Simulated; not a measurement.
# C11H21CuS: results and run times by method

C11H21CuS (SMILES C=CCCCCCCCCC[S][Cu]) has 34 atoms, and is taken here as neutral and with spin multiplicity 3, which need not be its ground state. A run at the PBE0-D4/def2-SVP level (308 basis functions) took 17 s, on 4 threads of an AMD EPYC 9R45 (Zen 5). Every run below took under a minute.

Neighbour distances: Cu–S 2.12 Å, C–S 1.84 Å, C–C 1.34 to 1.54 Å, C–H 1.10 to 1.12 Å. Single points, run with an electronic-structure code. Settings: def2-SVP (308 functions); unrestricted; no search from other starts. Hardware for each run: 4 threads of an AMD EPYC 9R45 (Zen 5).

| Method | Energy (hartree) | Wall time | Notes |
| --- | --- | --- | --- |
| PBE-D4 | −2468.78685 | 5.5 s | started from an earlier run |
| PBE0-D4 | −2468.89874 | 17 s |  |

No cost ratio is given, since the runs differ in settings.

The PBE0-D4 run was launched with `dft run in.yaml --threads 4 --pin off --events-out ev --progress --plain --max-ram 6963MiB`.

Each time is the wall time of a single run on a host shared with other jobs, which makes it rough. The times of the program are those of a development build of December 2026. The results hold for the settings shown, and need not be converged.
